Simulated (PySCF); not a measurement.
# Timings for DyH2S2: HF and TPSSh

DyH2S2 has 5 atoms, and is taken here as neutral and with spin multiplicity 1. A run at the TPSSh level (77 basis functions) finished in 3.7 s in PySCF, on 2 threads of an Arm Neoverse V2, building on an earlier run. Every run below took under ten seconds.

Neighbour distances: Dy–S 2.72 Å, S–H 1.36 Å. Single points with forces, run with PySCF 2.14.0. Settings: Dy lcecp-0-SVP with ECP56, S def2-SVP, H def2-SVP (77 functions); density fitting; 10 f electrons in the core, outside the multiplicity; started from an earlier run. Each one ran with 2 threads of an Arm Neoverse V2.
- HF: 1.3 s; energy −826.62359 hartree, HOMO–LUMO gap 8.30 eV, dipole 8.14 D
- TPSSh: 3.7 s; energy −828.39432 hartree, HOMO–LUMO gap 3.20 eV, dipole 7.33 D

No ratio is drawn from the two times, because of a start from an earlier run.

The TPSSh run was launched with `OMP_NUM_THREADS=2 python run.py`.

Times are wall-clock times, each measured once on a shared host, where other jobs can slow it. Results belong to these settings; their convergence is not shown here.
